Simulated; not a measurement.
# What PBE and CCSD(T) cost for C2H3S2

C2H3S2 has 7 atoms, and is taken here with a charge of +1 and with spin multiplicity 1. A run at the CCSD(T)/def2-TZVPP level (188 basis functions) needed 44 s, on 2 threads of an Arm Neoverse V2. Every run below took under a minute.

Neighbour distances: C–S 1.57 to 1.81 Å, S–H 1.40 Å, C–H 1.09 Å. Single points, computed with an electronic-structure code. Settings: def2-TZVPP (188 functions). Each one ran with 2 threads of an Arm Neoverse V2.

| Method | Energy (hartree) | Correlation energy (hartree) | HOMO–LUMO gap (eV) | Wall time | Notes |
| --- | --- | --- | --- | --- | --- |
| PBE-D4 | −873.55844 | – | – | 1.7 s |  |
| r²SCAN-D4 | −873.88749 | – | – | 3.8 s |  |
| B3LYP-D4 | −874.02911 | – | – | 2.4 s |  |
| PBE0-D4 | −873.61294 | – | 3.85 | 2.6 s |  |
| ωB97M-V | −873.90242 | – | – | 8.0 s |  |
| CCSD(T) | −872.86405 | −0.73101 | – | 44 s | 12 frozen orbitals |

With matching settings and hardware, r²SCAN-D4 took about 2.2 times as long as PBE-D4, ωB97M-V about 4.7 times and CCSD(T) about 25 times.

The CCSD(T) run was launched with `dft run in.yaml --threads 2 --pin off --events-out ev --progress --plain --max-ram 4352MiB`.

Times are wall-clock times, each measured once on a host shared with other jobs, which makes it rough. The program was a development build of December 2026, and later builds may differ in speed. Unless noted, its times include a search for a lower state from other starts. The results hold for the settings shown, and need not be converged.
